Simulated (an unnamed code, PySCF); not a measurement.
# What CCSD(T) cost for C4H5OP

C4H5OP (SMILES Cc1cpco1) has 11 atoms, and is taken here as neutral and with spin multiplicity 1. A run at the CCSD(T)/def2-SVP level (113 basis functions) needed 16 s in the unnamed code, on 2 threads of an Intel Xeon at 2.7 GHz.

Neighbour distances: C–P 1.71 to 1.78 Å, C–O 1.35 to 1.36 Å, C–C 1.37 to 1.49 Å, C–H 1.09 to 1.10 Å. Single points, computed with the unnamed code. Hardware for each run: 2 threads of an Intel Xeon at 2.7 GHz.
- PBE0 (def2-SVPD, 167 functions; also forces): 6.9 s; energy −571.33360 hartree, HOMO–LUMO gap 5.80 eV, dipole 1.86 D
- MP2 (def2-TZVPP, 267 functions; 10 frozen orbitals): 13 s; energy −571.07668 hartree, correlation energy −1.02881 hartree
- CCSD(T) (def2-SVP, 113 functions; 10 frozen orbitals): 16 s; energy −570.57775 hartree, correlation energy −0.91037 hartree

No ratio to PBE0/def2-SVPD is drawn for MP2/def2-TZVPP or CCSD(T)/def2-SVP, since the runs differ in settings.

Another geometry was used too. Neighbour distances: C–P 1.71 to 1.77 Å, C–O 1.34 Å, C–C 1.36 to 1.49 Å, C–H 1.07 to 1.09 Å. NMR calculations, computed with PySCF 2.14.0 (with in-house routines). Settings: density fitting.
- KT3 (cc-pVTZ, 254 functions; also field gradients and a triplet excitation): mean C shielding 77.3 ppm, mean H shielding 27.19 ppm, HOMO–LUMO gap 4.04 eV
- PBE0 (pcSseg-0, 68 functions; also fields on a grid): mean C shielding 64.4 ppm, mean H shielding 28.46 ppm, HOMO–LUMO gap 6.20 eV

Neighbour distances: C–P 1.71 to 1.77 Å, C–O 1.34 Å, C–C 1.36 to 1.49 Å, C–H 1.07 to 1.09 Å. Single point, run with the unnamed code. Settings: def2-SVP (113 functions); no search from other starts. r²SCAN-D4 took 2.3 s on 2 threads of an Intel Xeon at 2.7 GHz. Result: energy −571.55778 hartree.

The CCSD(T)/def2-SVP run was launched with `dft run input.yaml --threads 2 --pin off --max-ram 4350MiB --events-out events.jsonl --progress --plain --runs-dir runs`.

Each time is the wall time of a single run on a host shared with other jobs, which makes it rough. The unnamed code was a development build of December 2026, and later builds may differ in speed. Unless noted, its times include a search for a lower state from other starts. Results belong to these settings; their convergence is not shown here.
